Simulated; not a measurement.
# How long does r²SCAN take for C2H8OSiZn?

C2H8OSiZn has 13 atoms, and is taken here as neutral and with spin multiplicity 1. A run at the r²SCAN-D4/def2-SVP level (131 basis functions) finished in 3.6 s, on 2 threads of an Arm Neoverse V1. Every run below took under ten seconds.

Neighbour distances include: Zn–Si 2.71 Å, Si–O 1.65 Å, Si–C 1.90 Å, C–O 1.40 Å. Single points, computed with an electronic-structure code. Hardware for each run: 2 threads of an Arm Neoverse V1.
- r²SCAN-D4 (def2-SVP, 131 functions; no search from other starts): 3.6 s; energy −2224.53934 hartree
- HF (STO-3G, 50 functions): 3.6 s; energy −2196.10686 hartree

No cost ratio is given, since the runs differ in settings.

The r²SCAN-D4/def2-SVP run was launched with `dft run input.yaml --threads 2 --pin off --max-ram 4350MiB --events-out events.jsonl --progress --plain --runs-dir runs`.

Each time is the wall time of a single run on a shared host, where other jobs can slow it. The times of the program are those of a development build of December 2026. Unless noted, its times include a search for a lower state from other starts. Results belong to these settings; their convergence is not shown here.
